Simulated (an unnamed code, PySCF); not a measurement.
# The cost of calculations on C2H7Ge2N

C2H7Ge2N (SMILES C#[C][GeH2][NH][GeH3]) has 12 atoms, and is taken here as neutral and with spin multiplicity 1. An NMR calculation at the B3LYP/pcSseg-1 level (168 basis functions) took 20 s in PySCF, on 1 thread of an Arm Neoverse V1.

Neighbour distances include: Ge–N 1.83 to 1.84 Å, Ge–C 1.91 Å, C–C 1.22 Å, Ge–H 1.53 to 1.55 Å. NMR calculations, computed with PySCF 2.14.0 (with in-house routines). Settings: pcSseg-1 (168 functions); density fitting.

| Method | Mean C shielding (ppm) | Mean H shielding (ppm) | HOMO–LUMO gap (eV) | Wall time | Hardware |
| --- | --- | --- | --- | --- | --- |
| KT3 | 99.7 | 27.73 | 4.90 | 27 s | 1 thread, Arm Neoverse V1 |
| PBE | 87.9 | 27.43 | 4.78 | 28 s | 1 thread, Arm Neoverse V1 |
| B3LYP | 86.0 | 27.77 | 6.59 | 20 s | 1 thread, Arm Neoverse V1 |
| PBE0 | 89.5 | 27.63 | 7.05 | 38 s | 1 thread, Arm Neoverse N1 |

On like hardware and at like settings, B3LYP took about 0.71 times as long as PBE. A ratio under one can come from fewer iterations or a quieter host. No ratio to PBE is drawn for PBE0, since the runs differ in hardware.

Another geometry was used too. Neighbour distances include: Ge–N 1.82 Å, Ge–C 1.91 Å, C–C 1.20 Å, Ge–H 1.49 to 1.50 Å. Single point, computed with the unnamed code. Settings: def2-SVP (141 functions); no search from other starts. r²SCAN-D4 result: energy −4288.39874 hartree.

The r²SCAN-D4/def2-SVP run was launched with `dft run input.yaml --threads 2 --pin off --max-ram 5220MiB --events-out events.jsonl --progress --plain --runs-dir runs`.

Each time is the wall time of a single run on a shared host, where other jobs can slow it. Results belong to these settings; their convergence is not shown here.
